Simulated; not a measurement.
# GeSi2NH7O at 3 levels of theory: results, times and hardware

GeSi2NH7O (SMILES [SiH3][NH][Ge][O][SiH3]) has 12 atoms, and is taken here as neutral and with spin multiplicity 1. A run at the CCSD(T)/def2-SVP level (131 basis functions) took 31 s, on 2 threads of an Arm Neoverse V2. Every run below took under a minute.

Neighbour distances include: Ge–O 1.81 Å, Ge–N 1.83 Å, Si–O 1.66 Å, Si–N 1.76 Å. Single points, run with an electronic-structure code. Hardware for each run: 2 threads of an Arm Neoverse V2.
- MP2 (def2-TZVPP, 292 functions; 21 frozen orbitals): 13 s; energy −2787.74580 hartree, correlation energy −0.93344 hartree
- CCSD(T) (def2-SVP, 131 functions; 21 frozen orbitals): 31 s; energy −2787.00995 hartree, correlation energy −0.83811 hartree

No cost ratio is given, since the runs differ in settings.

Another geometry was used too. Neighbour distances include: Ge–O 1.79 Å, Ge–N 1.85 Å, Si–O 1.62 Å, Si–N 1.73 Å. Single point, run with an electronic-structure code. Settings: def2-SVP (131 functions); no search from other starts. r²SCAN-D4 took 3.3 s on 2 threads of an Arm Neoverse V2. Result: energy −2789.58306 hartree, HOMO–LUMO gap 4.38 eV.

The CCSD(T)/def2-SVP run was launched with `dft run input.yaml --threads 2 --pin off --max-ram 6090MiB --events-out events.jsonl --progress --plain --runs-dir runs`.

Each time is the wall time of a single run on a host shared with other jobs, which makes it rough. The times of the program are those of a development build of December 2026. Unless noted, its times include a search for a lower state from other starts. The results hold for the settings shown, and need not be converged.
